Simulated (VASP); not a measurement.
# Timings for Lu2Cd2: revPBE and r²SCAN

The system is a slab of composition Lu2Cd2. A run at the r²SCAN level (4 atoms, 3×5×1 k mesh) needed 27 min in VASP, with 1 MPI rank on an AMD EPYC (Zen 5).

Cell: 4 atoms, edges of 7.333, 4.232 and 15.779 Å, angles of 90°, 90° and 73.2°. Single points with forces and stress, run with VASP 6.6.1. Settings: a 3×5×1 k mesh; no spin polarisation. Each run used 1 MPI rank on an AMD EPYC (Zen 5).
- revPBE (plane waves to 520 eV with PAW (Cd, Lu)): 5.5 min; largest force 1.211 eV/Å
- r²SCAN (plane waves to 580 eV with PAW (Cd, Lu); also fields on a grid): 27 min; largest force 1.152 eV/Å

No ratio is drawn from the two times, since the runs differ in settings. The forces show that the atoms are well away from equilibrium. The time of r²SCAN includes a first step with PBE, which took 5.9 min.

Each step of the r²SCAN run was launched with `mpirun -np 1 vasp_std > vasp.out`.

Times are wall-clock times, each measured once on a host shared with other jobs, which makes it rough. Results belong to these settings; their convergence is not shown here.
